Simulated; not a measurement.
# Timings for C4H4F: HF and r²SCAN

C4H4F (SMILES [CH+]1[CH-][CH+][F+][CH-]1) has 9 atoms, and is taken here with a charge of +1 and with spin multiplicity 1. A run at the r²SCAN-D4/def2-SVP level (90 basis functions) took 1.5 s, on 1 thread of an Intel Xeon Platinum 8488C (Sapphire Rapids). Every run below took under ten seconds.

Neighbour distances: C–F 1.44 Å, C–C 1.33 to 1.45 Å, C–H 1.07 to 1.08 Å. Single points, computed with an electronic-structure code. Hardware for each run: 1 thread of an Intel Xeon Platinum 8488C (Sapphire Rapids).
- r²SCAN-D4 (def2-SVP, 90 functions; no search from other starts): 1.5 s; energy −253.92119 hartree
- HF (STO-3G, 29 functions): 0.22 s; energy −249.67371 hartree

No ratio is drawn from the two times, since the runs differ in settings.

The r²SCAN-D4/def2-SVP run was launched with `dft run input.yaml --threads 1 --pin off --max-ram 2610MiB --events-out events.jsonl --progress --plain --runs-dir runs`.

Each time is the wall time of a single run on a host shared with other jobs, which makes it rough. The program was a development build of December 2026, and later builds may differ in speed. Unless noted, its times include a search for a lower state from other starts. Results belong to these settings; their convergence is not shown here.
